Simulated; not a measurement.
# The cost of calculations on CH3NSi

CH3NSi (SMILES [CH]1[N-][SiH2]1) has 6 atoms, and is taken here with a charge of −1 and with spin multiplicity 2. A run at the r²SCAN-D4/def2-SVPD level (88 basis functions) finished in 1.9 s, on 2 threads of an Intel Xeon Platinum 8259CL (Cascade Lake).

Neighbour distances include: Si–N 1.73 Å, Si–C 1.81 Å, C–N 1.42 Å, Si–H 1.48 to 1.49 Å. Single points, run with an electronic-structure code. Settings: unrestricted. Hardware for each run: 2 threads of an Intel Xeon Platinum 8259CL (Cascade Lake).
- r²SCAN-D4 (def2-SVPD, 88 functions; no search from other starts): 1.9 s; energy −383.82570 hartree
- HF (STO-3G, 22 functions): 0.16 s; energy −378.17235 hartree

No cost ratio is given, since the runs differ in settings. The highest filled level lies above zero in at least one run, where the extra charge is then held only by the finite basis.

The r²SCAN-D4/def2-SVPD run was launched with `dft run input.yaml --threads 2 --pin off --max-ram 4350MiB --events-out events.jsonl --progress --plain --runs-dir runs`.

Times are wall-clock times, each measured once on a shared host, where other jobs can slow it. The program was a development build of December 2026, and later builds may differ in speed. Unless noted, its times include a search for a lower state from other starts. The results hold for the settings shown, and need not be converged.
